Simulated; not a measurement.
# CH5Si2: results and run times by method

CH5Si2 (SMILES [SiH]C[SiH2+]) has 8 atoms, and is taken here with a charge of +1 and with spin multiplicity 1. A run at the r²SCAN-D4/def2-SVP level (75 basis functions) finished in 3.3 s, on 1 thread of an Intel Xeon at 2.5 GHz (Skylake/Cascade Lake).

Neighbour distances: Si–C 1.85 to 2.03 Å, Si–H 1.46 to 1.50 Å, C–H 1.09 Å. Single points, computed with an electronic-structure code. Each run used 1 thread of an Intel Xeon at 2.5 GHz (Skylake/Cascade Lake).
- r²SCAN-D4 (def2-SVP, 75 functions; no search from other starts): 3.3 s; energy −619.43318 hartree
- HF (STO-3G, 28 functions): 0.25 s; energy −611.26484 hartree

No ratio is drawn from the two times, since the runs differ in settings.

The r²SCAN-D4/def2-SVP run was launched with `dft run input.yaml --threads 1 --pin off --max-ram 2610MiB --events-out events.jsonl --progress --plain --runs-dir runs`.

Each time is the wall time of a single run on a shared host, where other jobs can slow it. The program was a development build of December 2026, and later builds may differ in speed. Unless noted, its times include a search for a lower state from other starts. The results hold for the settings shown, and need not be converged.
